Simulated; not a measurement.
# GeSi2H6O8F2 at 11 levels of theory: results, times and hardware

GeSi2H6O8F2 (SMILES O[Si](O)(O)[O][Ge]([F])([F])[O][Si](O)(O)O) has 19 atoms, and is taken here as neutral and with spin multiplicity 1. A run at the CCSD(T)/def2-TZVPP level (526 basis functions) finished in 75 s, on one NVIDIA H100 GPU and 11 threads of an AMD EPYC 7R13 (Zen 3). Every run below took under five minutes.

Neighbour distances: Ge–F 1.70 Å, Ge–O 1.73 Å, Si–O 1.62 to 1.65 Å, O–H 0.96 to 0.97 Å. Single points, run with an electronic-structure code. Hardware for each run: one NVIDIA H100 GPU and 11 threads of an AMD EPYC 7R13 (Zen 3).

| Method | Basis | Energy (hartree) | Correlation energy (hartree) | HOMO–LUMO gap (eV) | Dipole (D) | Wall time | Notes |
| --- | --- | --- | --- | --- | --- | --- | --- |
| BLYP-D4 | def2-TZVPP (526 functions) | −3462.06162 | – | 5.75 | – | 2.6 s |  |
| revPBE-D4 | def2-TZVPP (526 functions) | −3461.54146 | – | 5.91 | – | 3.1 s |  |
| B97M-V | def2-TZVPP (526 functions) | −3461.29221 | – | 6.61 | – | 3.1 s |  |
| r²SCAN-D4 | def2-TZVPP (526 functions) | −3461.67047 | – | 6.65 | 3.14 | 3.7 s | also forces |
| BHLYP-D4 | def2-TZVPP (526 functions) | −3461.74300 | – | 11.33 | – | 2.6 s |  |
| HSE06-D4 | def2-TZVPP (526 functions) | −3460.71562 | – | 7.88 | – | 3.6 s |  |
| PBE0-D4 | def2-TZVPP (526 functions) | −3460.76238 | – | 8.67 | – | 2.4 s |  |
| PBE-QIDH | def2-TZVPP (526 functions) | −3460.17302 | – | – | – | 3.9 s | 29 frozen orbitals |
| MP2 | def2-QZVPP (979 functions) | −3458.99350 | −3.34585 | – | – | 6.0 s | 29 frozen orbitals |
| RPA@PBE | def2-TZVPP (526 functions) | −3459.64276 | −4.28334 | – | – | 3.7 s | 29 frozen orbitals |
| CCSD(T) | def2-TZVPP (526 functions) | −3458.51158 | −2.96570 | – | – | 75 s | 29 frozen orbitals |

No ratio to BLYP-D4/def2-TZVPP is drawn for the higher levels, because of different settings or a GPU on a shared host.

The CCSD(T)/def2-TZVPP run was launched with `dft run in.yaml --threads 11 --pin off --events-out ev --progress --plain --max-ram 174080MiB --backend cuda --devices 0, --max-vram 75GiB`.

Each time is the wall time of a single run on a shared host, where other jobs can slow it. The program was a development build of December 2026, and later builds may differ in speed. Unless noted, its times include a search for a lower state from other starts. Results belong to these settings; their convergence is not shown here.
